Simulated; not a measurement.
# C5H8BClSi: results and run times by method

C5H8BClSi (SMILES C=C1C=C(CCl)B[SiH2]1) has 16 atoms, and is taken here as neutral and with spin multiplicity 1. A run at the CCSD(T)/def2-SVP level (160 basis functions) took 48 s, on 4 threads of an Arm Neoverse V1. Every run below took under a minute.

Neighbour distances include: C–Cl 1.82 Å, Si–C 1.92 Å, B–Si 2.02 Å, C–C 1.36 to 1.50 Å. Single points, computed with an electronic-structure code. Hardware for each run: 4 threads of an Arm Neoverse V1.

| Method | Basis | Energy (hartree) | Correlation energy (hartree) | Wall time | Notes |
| --- | --- | --- | --- | --- | --- |
| MP2 | def2-TZVPP (382 functions) | −968.36266 | −1.20287 | 17 s | 16 frozen orbitals |
| CCSD(T) | def2-SVP (160 functions) | −967.75110 | −1.08848 | 48 s | 16 frozen orbitals |

No cost ratio is given, since the runs differ in settings.

Another geometry was used too. Neighbour distances include: C–Cl 1.80 Å, Si–C 1.91 Å, B–Si 1.96 Å, C–C 1.33 to 1.50 Å. Single point, computed with an electronic-structure code. Settings: def2-SVP (160 functions); no search from other starts. r²SCAN-D4 took 2.5 s on 4 threads of an Arm Neoverse V1. Result: energy −969.24318 hartree.

The CCSD(T)/def2-SVP run was launched with `dft run input.yaml --threads 4 --pin off --max-ram 7830MiB --events-out events.jsonl --progress --plain --runs-dir runs`.

Times are wall-clock times, each measured once on a shared host, where other jobs can slow it. The times of the program are those of a development build of December 2026. Unless noted, its times include a search for a lower state from other starts. The results hold for the settings shown, and need not be converged.
